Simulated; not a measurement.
# SiNH6OF: results and run times by method

SiNH6OF has 10 atoms, and is taken here as neutral and with spin multiplicity 1. A run at the CCSD(T)/def2-TZVPP level (219 basis functions) took 2.3 min, on 4 threads of an AMD EPYC. Every run below took under five minutes.

Neighbour distances include: Si–O 1.68 Å, Si–N 1.69 Å, Si–H 1.48 Å, F–H 0.94 Å. No bond of normal length joins SiNH5O and HF, which come within 1.67 Å. The geometry need not be a minimum. Single points, computed with an electronic-structure code. Each run used 4 threads of an AMD EPYC.

| Method | Basis | Energy (hartree) | Correlation energy (hartree) | HOMO–LUMO gap (eV) | Wall time | Notes |
| --- | --- | --- | --- | --- | --- | --- |
| BLYP-D4 | def2-TZVPP (219 functions) | −523.09092 | – | – | 3.3 s |  |
| PBE-D4 | def2-TZVPP (219 functions) | −522.73111 | – | – | 3.3 s |  |
| B97M-V | def2-TZVPP (219 functions) | −522.97957 | – | – | 9.6 s |  |
| r²SCAN-D4 | def2-TZVPP (219 functions) | −522.99119 | – | – | 5.5 s |  |
| HF | STO-3G (30 functions) | −514.69523 | – | – | 0.25 s |  |
| B3LYP-D4 | def2-TZVPP (219 functions) | −523.16642 | – | – | 4.0 s |  |
| PBE0-D4 | def2-TZVPP (219 functions) | −522.76596 | – | 8.44 | 4.6 s |  |
| ωB97M-V | def2-TZVPP (219 functions) | −523.02735 | – | – | 11 s |  |
| B2PLYP | def2-TZVPP (219 functions) | −522.86308 | – | – | 8.1 s | 8 frozen orbitals |
| MP2 | def2-QZVPP (421 functions) | −522.34019 | −0.93323 | – | 29 s | 8 frozen orbitals |
| RPA@PBE | def2-TZVPP (219 functions) | −522.70230 | −1.36567 | – | 8.0 s | 8 frozen orbitals |
| CCSD(T) | def2-TZVPP (219 functions) | −522.30259 | −0.91638 | – | 2.3 min | 8 frozen orbitals |

On like hardware and at like settings, B2PLYP/def2-TZVPP took about 2.5 times as long as PBE-D4/def2-TZVPP, RPA@PBE/def2-TZVPP about 2.4 times and CCSD(T)/def2-TZVPP about 41 times. No ratio to PBE-D4/def2-TZVPP is drawn for MP2/def2-QZVPP, since the runs differ in settings.

The CCSD(T)/def2-TZVPP run was launched with `dft run in.yaml --threads 4 --pin off --events-out ev --progress --plain --max-ram 9574MiB`.

Each time is the wall time of a single run on a shared host, where other jobs can slow it. The program was a development build of December 2026, and later builds may differ in speed. Unless noted, its times include a search for a lower state from other starts. Results belong to these settings; their convergence is not shown here.
